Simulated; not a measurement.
# CH4ClOSi at 2 levels of theory: results, times and hardware

CH4ClOSi has 8 atoms, and is taken here with a charge of +1 and with spin multiplicity 1. A run at the PBE-QIDH/aug-cc-pVDZ level (136 basis functions) took 3.6 s, on 4 threads of an Arm Neoverse V1. Every run below took under a minute.

Neighbour distances include: Si–Cl 2.07 Å, Si–O 1.63 Å, C–O 1.41 Å, Si–H 1.49 Å. Single points with forces, computed with an electronic-structure code. Settings: aug-cc-pVDZ (136 functions). Each run used 4 threads of an Arm Neoverse V1.

| Method | Energy (hartree) | Wall time | Notes |
| --- | --- | --- | --- |
| r²SCAN-D4 | −865.04941 | 10 s |  |
| PBE-QIDH | −864.53245 | 3.6 s | 12 frozen orbitals |

No cost ratio is given, since the runs differ in settings.

The PBE-QIDH run was launched with `dft run in.yaml --threads 4 --pin off --events-out ev --progress --plain --max-ram 10444MiB`.

Each time is the wall time of a single run on a shared host, where other jobs can slow it. The times of the program are those of a development build of December 2026. Unless noted, its times include a search for a lower state from other starts. Results belong to these settings; their convergence is not shown here.
